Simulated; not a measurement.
What PBE and HSE06 cost for Al46Ge2N48

The system is a supercell of composition Al46Ge2N48. A run at the HSE06 level (96 atoms, 1×1×1 k mesh) finished in 25 s, on one NVIDIA H100 GPU and 4 threads of an AMD EPYC 7R13 (Zen 3). Every run below took under a minute.

Cell: 96 atoms, edges of 9.341, 10.787 and 9.967 Å, angles of 90°, 10.46 Å³ per atom. Single points with forces, populations and analysis of states, computed with an electronic-structure code. Settings: no spin polarisation.

Method  Basis        k mesh         Gap (eV)  Largest force (eV/Å)  Wall time  Hardware                                            Notes
PBE     PAW, 420 eV  1×1×1 shifted  2.07      0.158                 3.1 s      1 × NVIDIA H100 + 4 threads, AMD EPYC 7R13 (Zen 3)  symmetry off
r²SCAN  PAW, 500 eV  1×1×1 shifted  2.45      0.263                 3.9 s      1 × NVIDIA GB200 + 8 threads, Arm Neoverse V2       symmetry off
HSE06   PAW, 420 eV  1×1×1          2.62      0.406                 25 s       1 × NVIDIA H100 + 4 threads, AMD EPYC 7R13 (Zen 3)

No ratio to PBE is drawn for r²SCAN or HSE06, since the runs differ in hardware or settings.

The HSE06 run was launched with:
    dft run in.yaml --threads 4 --pin off --max-ram 42750MiB --runs-dir r --events-out ev --progress --plain --backend cuda --devices 0, --max-vram 37GiB

Times are wall-clock times, each measured once on a host shared with other jobs, which makes it rough. Other jobs may have used the GPU too. The program was a development build of December 2026, and later builds may differ in speed. Gaps lie between the cell's highest filled and lowest empty level on the k mesh. The results hold for the settings shown, and need not be converged.
